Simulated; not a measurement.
# The cost of calculations on CH2ClSi

CH2ClSi has 5 atoms, and is taken here with a charge of +1 and with spin multiplicity 1. A run at the CCSD(T)/def2-TZVPP level (143 basis functions) took 13 s, on 2 threads of an Arm Neoverse V1. Every run below took under a minute.

Neighbour distances: Si–Cl 2.28 Å, Si–C 1.71 Å, Cl–H 1.30 Å, C–H 1.09 Å. Single points, computed with an electronic-structure code. Settings: def2-TZVPP (143 functions). Hardware for each run: 2 threads of an Arm Neoverse V1.

| Method | Energy (hartree) | Correlation energy (hartree) | HOMO–LUMO gap (eV) | Wall time | Notes |
| --- | --- | --- | --- | --- | --- |
| PBE-D4 | −788.19475 | – | – | 1.2 s |  |
| r²SCAN-D4 | −788.48958 | – | – | 2.6 s |  |
| B3LYP-D4 | −788.61802 | – | – | 1.7 s |  |
| PBE0-D4 | −788.25058 | – | 2.65 | 1.6 s |  |
| ωB97M-V | −788.51719 | – | – | 14 s |  |
| CCSD(T) | −787.55661 | −0.49423 | – | 13 s | 11 frozen orbitals |

With matching settings and hardware, r²SCAN-D4 took about 2.1 times as long as PBE-D4, ωB97M-V about 11 times and CCSD(T) about 10 times. The T1 diagnostic reaches 0.047, so coupled cluster is less dependable here than usual.

The CCSD(T) run was launched with `dft run in.yaml --threads 2 --pin off --events-out ev --progress --plain --max-ram 4352MiB`.

Times are wall-clock times, each measured once on a host shared with other jobs, which makes it rough. The program was a development build of December 2026, and later builds may differ in speed. Unless noted, its times include a search for a lower state from other starts. The results hold for the settings shown, and need not be converged.
